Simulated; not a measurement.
# How long does r²SCAN take for PtGe4?

The system is a crystal of composition PtGe4. A run at the r²SCAN level (10 atoms, 6×6×6 k mesh) finished in 38 s, on 1 thread of an Intel Xeon 6975P-C (Granite Rapids). Every run below took under five minutes.

Cell: 10 atoms, space group P4/nbm, edges of 6.073, 6.073 and 5.029 Å, angles of 90°, 18.55 Å³ per atom. Single points with forces and stress, computed with an electronic-structure code. Settings: a 6×6×6 k mesh; no spin polarisation. Each one ran with 1 thread of an Intel Xeon 6975P-C (Granite Rapids).
- PBE (plane waves to 420 eV with PAW; also bands on a path, DOS, Bader charges, populations and fields on a grid): 2.5 min; no gap, pressure 0.0 GPa, largest force 0.002 eV/Å
- r²SCAN (plane waves to 500 eV with PAW): 38 s; no gap, pressure −3.1 GPa, largest force 0.094 eV/Å

No ratio is drawn from the two times, since the runs differ in settings.

The r²SCAN run was launched with `dft run input.yaml --threads 1 --pin off --max-ram 2560MiB --backend cpu --events-out ev --progress --plain --runs-dir out`.

Each time is the wall time of a single run on a host shared with other jobs, which makes it rough. The program was a development build of December 2026, and later builds may differ in speed. Results belong to these settings; their convergence is not shown here.
